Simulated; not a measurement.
Timings for Rb2Br: PBE, CCSD(T) and more

Rb2Br has 3 atoms, and is taken here with a charge of +1 and with spin multiplicity 1. A run at the CCSD(T)/def2-TZVPP level (128 basis functions) took 4.9 s, on 4 threads of an Arm Neoverse V2, building on an earlier run.

Neighbour distances: Rb–Rb 4.40 Å, Rb–Br 3.20 Å. Single points, computed with an electronic-structure code. Settings: core potential. Each run used 4 threads of an Arm Neoverse V2.

Method     Basis                       Energy (hartree)  Correlation energy (hartree)  HOMO–LUMO gap (eV)  Wall time  Notes
PBE-D4     def2-TZVP (114 functions)   −2621.90908       –                             3.16                1.4 s      no search from other starts; started from an earlier run
r²SCAN-D4  def2-TZVP (114 functions)   −2622.32018       –                             4.12                2.6 s      no search from other starts; started from an earlier run
PBE0-D4    def2-TZVP (114 functions)   −2622.00283       –                             4.89                1.4 s
CCSD(T)    def2-TZVPP (128 functions)  −2620.51037       −0.50153                      –                   4.9 s      9 frozen orbitals; no search from other starts; started from an earlier run

No ratio to PBE-D4/def2-TZVP is drawn for r²SCAN-D4/def2-TZVP, PBE0-D4/def2-TZVP or CCSD(T)/def2-TZVPP, because of different settings or a start from an earlier run.

The CCSD(T)/def2-TZVPP run was launched with:
    dft run in.yaml --threads 4 --pin off --events-out ev --progress --plain --max-ram 3916MiB

Each time is the wall time of a single run on a shared host, where other jobs can slow it. The program was a development build of December 2026, and later builds may differ in speed. Unless noted, its times include a search for a lower state from other starts. Results belong to these settings; their convergence is not shown here.
